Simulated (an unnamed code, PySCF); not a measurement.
# The cost of calculations on C5H10O

C5H10O (SMILES C=CC(C)CO) has 16 atoms, and is taken here as neutral and with spin multiplicity 1. A geometry optimisation at the r²SCAN-D4/STO-3G level (40 basis functions) finished in 46 s in the unnamed code, on 1 thread of an Intel Xeon at 2.6 GHz (Ice Lake).

Neighbour distances at the start: C–O 1.42 Å, C–C 1.35 to 1.60 Å, O–H 0.96 Å, C–H 1.04 to 1.15 Å. Geometry optimisation, run with the unnamed code. Settings: STO-3G (40 functions). r²SCAN-D4 took 46 s on 1 thread of an Intel Xeon at 2.6 GHz (Ice Lake). Result: energy −268.19188 hartree, dipole 1.09 D.

Another geometry was used too. Neighbour distances: C–O 1.41 Å, C–C 1.32 to 1.54 Å, O–H 0.96 Å, C–H 1.08 to 1.10 Å. NMR calculation with fields on a grid, run with PySCF 2.14.0 (with in-house routines). Settings: pcSseg-1 (152 functions); density fitting; KT3. Result: mean C shielding 105.9 ppm, mean H shielding 28.95 ppm, HOMO–LUMO gap 5.43 eV.

The r²SCAN-D4/STO-3G run was launched with `dft run input.yaml --threads 1 --pin off --max-ram 2048MiB --backend cpu --events-out ev --progress --plain --runs-dir out`.

Times are wall-clock times, each measured once on a host shared with other jobs, which makes it rough. The times of the unnamed code are those of a development build of December 2026. Unless noted, its times include a search for a lower state from other starts. The results hold for the settings shown, and need not be converged.
